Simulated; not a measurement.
# C2H8N2Si at 3 levels of theory: results, times and hardware

C2H8N2Si (SMILES N=CC(N)[SiH3]) has 13 atoms, and is taken here as neutral and with spin multiplicity 1. A geometry optimisation at the PBE0-D4/6-31G level (65 basis functions) needed 65 s, on 1 thread of an Arm Neoverse V2.

Neighbour distances at the start include: Si–C 1.89 Å, C–N 1.24 to 1.57 Å, C–C 1.49 Å, Si–H 1.44 to 1.47 Å. Geometry optimisations, computed with an electronic-structure code.
- BLYP (def2-SVP, 114 functions): 36 s on 2 threads of an Arm Neoverse V1; energy −479.65748 hartree, dipole 2.19 D
- CAM-B3LYP (def2-SVP, 114 functions): 58 s on 2 threads of an Arm Neoverse V2; energy −479.65463 hartree, dipole 2.40 D
- PBE0-D4 (6-31G, 65 functions): 65 s on 1 thread of an Arm Neoverse V2; energy −479.52542 hartree, dipole 2.64 D

No ratio to BLYP/def2-SVP is drawn for CAM-B3LYP/def2-SVP or PBE0-D4/6-31G, since the runs differ in hardware and settings.

The PBE0-D4/6-31G run was launched with `dft run input.yaml --threads 1 --pin off --max-ram 2048MiB --backend cpu --events-out ev --progress --plain --runs-dir out`.

Each time is the wall time of a single run on a shared host, where other jobs can slow it. The times of the program are those of a development build of December 2026. Unless noted, its times include a search for a lower state from other starts. The results hold for the settings shown, and need not be converged.
